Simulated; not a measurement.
# What PBEsol and HSE06 cost for Si48C46Sb

The system is a supercell of composition Si48C46Sb with a charge of −1 per cell. A run at the HSE06 level (95 atoms, 1×1×1 shifted k mesh) needed 27 s, on one NVIDIA GB300 GPU and 8 threads of an Arm Neoverse V2. Every run below took under a minute.

Cell: 95 atoms, edges of 9.234, 10.663 and 10.076 Å, angles of 90°, 10.44 Å³ per atom. Single point with forces, populations and analysis of states, computed with an electronic-structure code. Settings: plane waves to 420 eV with PAW; a 1×1×1 shifted k mesh; no spin polarisation; symmetry off. HSE06 took 27 s on one NVIDIA GB300 GPU and 8 threads of an Arm Neoverse V2. Result: largest force 0.272 eV/Å.

At one k point in this cell, the results of HSE06 may be off.

Starting cell: 95 atoms, edges of 9.234, 10.663 and 10.076 Å, angles of 90°, 10.44 Å³ per atom. Its atoms' positions may differ from those above. Relaxation of the atoms, computed with an electronic-structure code. Further output: populations. Settings: plane waves to 420 eV with PAW; a 1×1×1 shifted k mesh; no spin polarisation; symmetry off. PBEsol took 26 s on one NVIDIA GB300 GPU and 8 threads of an Arm Neoverse V2. Result: gap 1.16 eV.

Times are wall-clock times, each measured once on a host shared with other jobs, which makes it rough. Other jobs may have used the GPU too. The program was a development build of December 2026, and later builds may differ in speed. Gaps lie between the cell's highest filled and lowest empty level on the k mesh. Results belong to these settings; their convergence is not shown here.
